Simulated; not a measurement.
# HClF at 2 levels of theory: results, times and hardware

HClF has 3 atoms, and is taken here as neutral and with spin multiplicity 2. A run at the PBE0-D4/def2-SVPD level (58 basis functions) took 1.7 s, on 1 thread of an Arm Neoverse V1. Every run below took under ten seconds.

Neighbour distances: Cl–F 1.74 Å. No bond of normal length joins H and ClF, which come within 1.27 Å. Single point with forces, computed with an electronic-structure code. Settings: def2-SVPD (58 functions); unrestricted. PBE0-D4 took 1.7 s on 1 thread of an Arm Neoverse V1. Result: energy −560.01056 hartree, dipole 2.25 D.

Another geometry was used too. Neighbour distances: Cl–F 1.30 Å. No bond of normal length joins ClF and H, which come within 2.25 Å. Single point with forces, run with an electronic-structure code. Settings: aug-cc-pVTZ (119 functions); unrestricted. HF took 1.3 s on 1 thread of an Arm Neoverse V2. Result: energy −559.29249 hartree, dipole 0.42 D.

The PBE0-D4/def2-SVPD run was launched with `dft run input.yaml --threads 1 --pin off --max-ram 2560MiB --backend cpu --events-out ev --progress --plain --runs-dir out`.

Each time is the wall time of a single run on a host shared with other jobs, which makes it rough. The times of the program are those of a development build of December 2026. Unless noted, its times include a search for a lower state from other starts. The results hold for the settings shown, and need not be converged.
